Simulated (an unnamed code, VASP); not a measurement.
# CsCuF4: results and run times by method

The system is a crystal of composition CsCuF4. A relaxation of cell and atoms at the r²SCAN+rVV10 level (6 atoms, 6×6×4 k mesh) took 44 min in VASP, with 1 MPI rank on an Intel Xeon.

Starting cell: 6 atoms, space group P4/mmm, edges of 3.876, 3.876 and 6.252 Å, angles of 90°, 15.66 Å³ per atom. Relaxation of cell and atoms, computed with VASP 6.6.1. Settings: plane waves to 660 eV with PAW (Cs_sv, Cu, F); a 6×6×4 k mesh; no spin polarisation. r²SCAN+rVV10 took 44 min with 1 MPI rank on an Intel Xeon. Result: relaxed volume 15.38 Å³/atom, no gap.

The time of r²SCAN+rVV10 includes a first relaxation with PBE, which took 8.9 min.

Starting cell: 6 atoms, space group P4/mmm, edges of 4.322, 4.322 and 6.220 Å, angles of 90°, 19.36 Å³ per atom. Relaxation of cell and atoms, run with the unnamed code. Further output: fields on a grid. Settings: plane waves to 420 eV with PAW; a 6×6×4 k mesh; no spin polarisation. PBEsol result: relaxed volume 14.48 Å³/atom, no gap.

Each step of the r²SCAN+rVV10 run was launched with `mpirun -np 1 vasp_std > vasp.out`.

Times are wall-clock times, each measured once on a shared host, where other jobs can slow it. Results belong to these settings; their convergence is not shown here.
